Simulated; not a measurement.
The cost of calculations on C2H8AlN

C2H8AlN has 12 atoms, and is taken here as neutral and with spin multiplicity 1. A run at the CCSD(T)/def2-TZVPP level (247 basis functions) needed 1.7 min, on 4 threads of an Intel Xeon at 2.5 GHz. Every run below took under five minutes.

Neighbour distances: Al–N 2.05 Å, Al–C 1.80 to 1.96 Å, N–H 1.01 to 1.02 Å, C–H 1.09 Å. The geometry need not be a minimum. Single points, computed with an electronic-structure code. Each one ran with 4 threads of an Intel Xeon at 2.5 GHz.

Method     Basis                       Energy (hartree)  Correlation energy (hartree)  HOMO–LUMO gap (eV)  Wall time  Notes
BLYP-D4    def2-TZVPP (247 functions)  −378.18927        –                             –                   3.7 s
PBE-D4     def2-TZVPP (247 functions)  −377.92338        –                             –                   3.2 s
B97M-V     def2-TZVPP (247 functions)  −378.17446        –                             –                   9.6 s
r²SCAN-D4  def2-TZVPP (247 functions)  −378.13161        –                             –                   5.5 s
HF         STO-3G (32 functions)       −372.11445        –                             –                   0.25 s
B3LYP-D4   def2-TZVPP (247 functions)  −378.28441        –                             –                   3.8 s
PBE0-D4    def2-TZVPP (247 functions)  −377.96281        –                             3.67                3.9 s
ωB97M-V    def2-TZVPP (247 functions)  −378.14398        –                             –                   11 s
PBE-QIDH   def2-TZVPP (247 functions)  −377.85005        –                             –                   9.0 s      8 frozen orbitals
MP2        def2-QZVPP (481 functions)  −377.50527        −0.71102                      –                   37 s       8 frozen orbitals
RPA@PBE    def2-TZVPP (247 functions)  −377.87008        −1.13097                      –                   11 s       8 frozen orbitals
CCSD(T)    def2-TZVPP (247 functions)  −377.51796        −0.73796                      –                   1.7 min    8 frozen orbitals

With matching settings and hardware, PBE-QIDH/def2-TZVPP took about 2.9 times as long as PBE-D4/def2-TZVPP, RPA@PBE/def2-TZVPP about 3.3 times and CCSD(T)/def2-TZVPP about 33 times. No ratio to PBE-D4/def2-TZVPP is drawn for MP2/def2-QZVPP, since the runs differ in settings.

The CCSD(T)/def2-TZVPP run was launched with:
    dft run in.yaml --threads 4 --pin off --events-out ev --progress --plain --max-ram 9574MiB

Each time is the wall time of a single run on a host shared with other jobs, which makes it rough. The program was a development build of December 2026, and later builds may differ in speed. Unless noted, its times include a search for a lower state from other starts. Results belong to these settings; their convergence is not shown here.
